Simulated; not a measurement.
# Timings for CuGeSiHCl: HF and r²SCAN

CuGeSiHCl has 5 atoms, and is taken here as neutral and with spin multiplicity 2. A run at the r²SCAN-D4/def2-SVP level (104 basis functions) finished in 5.4 s, on 2 threads of an Intel Xeon Platinum 8488C (Sapphire Rapids).

Neighbour distances include: Cu–Ge 2.78 Å, Ge–Cl 2.39 Å, Cu–Cl 2.13 Å, Ge–Si 2.38 Å. Single points, computed with an electronic-structure code. Settings: unrestricted. Each run used 2 threads of an Intel Xeon Platinum 8488C (Sapphire Rapids).
- r²SCAN-D4 (def2-SVP, 104 functions; no search from other starts): 5.4 s; energy −4466.97436 hartree
- HF (STO-3G, 55 functions): 16 s; energy −4412.95109 hartree

No ratio is drawn from the two times, since the runs differ in settings. ⟨S²⟩ of the unrestricted determinant reaches 2.06, against 0.75 for a pure spin state.

The r²SCAN-D4/def2-SVP run was launched with `dft run input.yaml --threads 2 --pin off --max-ram 4350MiB --events-out events.jsonl --progress --plain --runs-dir runs`.

Each time is the wall time of a single run on a host shared with other jobs, which makes it rough. The times of the program are those of a development build of December 2026. Unless noted, its times include a search for a lower state from other starts. The results hold for the settings shown, and need not be converged.
